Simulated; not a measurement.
# The cost of calculations on Mg2RhPt

The system is a crystal of composition Mg2RhPt. A relaxation of cell and atoms at the r²SCAN level (4 atoms, 12×12×12 k mesh) finished in 2.2 min, on 1 thread of an Arm Neoverse N1.

Starting cell: 4 atoms, space group Fm-3m, edges of 4.436 Å, angles of 60°, 15.43 Å³ per atom. Relaxation of cell and atoms, run with an electronic-structure code. Settings: plane waves to 500 eV with PAW; a 12×12×12 k mesh; no spin polarisation. r²SCAN took 2.2 min on 1 thread of an Arm Neoverse N1. Result: relaxed volume 14.98 Å³/atom, no gap.

Starting cell: 4 atoms, space group Fm-3m, edges of 4.386 Å, angles of 60°, 14.92 Å³ per atom. Relaxation of cell and atoms, computed with an electronic-structure code. Settings: plane waves to 420 eV with PAW; a 6×6×6 k mesh; no spin polarisation. PBE took 12 s on 1 thread of an Arm Neoverse N1. Result: relaxed volume 15.43 Å³/atom, no gap.

The r²SCAN run was launched with `dft run input.yaml --threads 1 --pin off --max-ram 2560MiB --backend cpu --events-out ev --progress --plain --runs-dir out`.

Times are wall-clock times, each measured once on a shared host, where other jobs can slow it. The times of the program are those of a development build of December 2026. The results hold for the settings shown, and need not be converged.
